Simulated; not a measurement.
Si2Cl3F at 4 levels of theory: results, times and hardware

Si2Cl3F (SMILES F[Si](Cl)(Cl)[Si]Cl) has 6 atoms, and is taken here as neutral and with spin multiplicity 1. A run at the CCSD(T)/def2-SVP level (104 basis functions) needed 9.6 s, on 2 threads of an AMD EPYC 7R43 (Zen 3). Every run below took under a minute.

Neighbour distances: Si–Cl 2.07 to 2.10 Å, Si–Si 2.44 Å, Si–F 1.61 Å. Single points, run with an electronic-structure code. Each one ran with 2 threads of an AMD EPYC 7R43 (Zen 3).

Method   Basis                       Energy (hartree)  Correlation energy (hartree)  HOMO–LUMO gap (eV)  Dipole (D)  Wall time  Notes
PBE0     def2-SVPD (152 functions)   −2058.14535       –                             3.41                1.88        8.7 s      also forces
MP2      def2-TZVPP (241 functions)  −2057.10118       −1.01442                      –                   –           12 s       26 frozen orbitals
CCSD(T)  def2-SVP (104 functions)    −2056.07885       −0.81112                      –                   –           9.6 s      26 frozen orbitals

No ratio to PBE0/def2-SVPD is drawn for MP2/def2-TZVPP or CCSD(T)/def2-SVP, since the runs differ in settings.

Another geometry was used too. Neighbour distances: Si–Cl 2.03 to 2.05 Å, Si–Si 2.31 Å, Si–F 1.63 Å. Single point, computed with an electronic-structure code. Settings: def2-SVP (104 functions); no search from other starts. r²SCAN-D4 took 2.2 s on 2 threads of an AMD EPYC 7R43 (Zen 3). Result: energy −2058.71175 hartree, HOMO–LUMO gap 1.82 eV.

The CCSD(T)/def2-SVP run was launched with:
    dft run input.yaml --threads 2 --pin off --max-ram 4350MiB --events-out events.jsonl --progress --plain --runs-dir runs

Each time is the wall time of a single run on a host shared with other jobs, which makes it rough. The times of the program are those of a development build of December 2026. Unless noted, its times include a search for a lower state from other starts. Results belong to these settings; their convergence is not shown here.
